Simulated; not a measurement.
# Timings for W2Cl10: PBE and r²SCAN

The system is W2Cl10 in a periodic box. A relaxation of the atoms at the r²SCAN-D4 level (12 atoms, 1×1×1 k mesh) finished in 4.8 min, on 8 threads of an Intel Xeon Platinum 8488C (Sapphire Rapids).

Starting cell: 12 atoms, edges of 18.000 Å, angles of 90°. Relaxations of the atoms, run with an electronic-structure code. Further output: fields on a grid. Settings: a 1×1×1 k mesh; no spin polarisation.
- PBE (plane waves to 420 eV with PAW): 20 s on 8 threads of an AMD EPYC 9R45 (Zen 5); gap 0.55 eV
- r²SCAN-D4 (plane waves to 500 eV with PAW): 4.8 min on 8 threads of an Intel Xeon Platinum 8488C (Sapphire Rapids); gap 0.77 eV

No ratio is drawn from the two times, since the runs differ in hardware and settings.

The r²SCAN-D4 run was launched with `dft run input.yaml --threads 8 --pin off --max-ram 24576MiB --backend cpu --events-out ev --progress --plain --runs-dir out`.

Each time is the wall time of a single run on a host shared with other jobs, which makes it rough. The program was a development build of December 2026, and later builds may differ in speed. Gaps lie between the cell's highest filled and lowest empty level on the k mesh. Results belong to these settings; their convergence is not shown here.
